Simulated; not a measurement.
# What HF and r²SCAN cost for C2H2FGaS

C2H2FGaS has 7 atoms, and is taken here as neutral and with spin multiplicity 1. A run at the r²SCAN-D4/def2-SVP level (102 basis functions) finished in 4.8 s, on 1 thread of an Intel Xeon Platinum 8259CL (Cascade Lake).

Neighbour distances include: Ga–F 1.82 Å, Ga–C 2.34 Å, C–S 1.68 to 1.80 Å, C–C 1.48 Å. Single points, computed with an electronic-structure code. Hardware for each run: 1 thread of an Intel Xeon Platinum 8259CL (Cascade Lake).
- r²SCAN-D4 (def2-SVP, 102 functions; no search from other starts): 4.8 s; energy −2499.60402 hartree, HOMO–LUMO gap 1.45 eV
- HF (STO-3G, 44 functions): 2.3 s; energy −2467.85337 hartree

No cost ratio is given, since the runs differ in settings.

The r²SCAN-D4/def2-SVP run was launched with `dft run input.yaml --threads 1 --pin off --max-ram 2610MiB --events-out events.jsonl --progress --plain --runs-dir runs`.

Each time is the wall time of a single run on a shared host, where other jobs can slow it. The times of the program are those of a development build of December 2026. Unless noted, its times include a search for a lower state from other starts. Results belong to these settings; their convergence is not shown here.
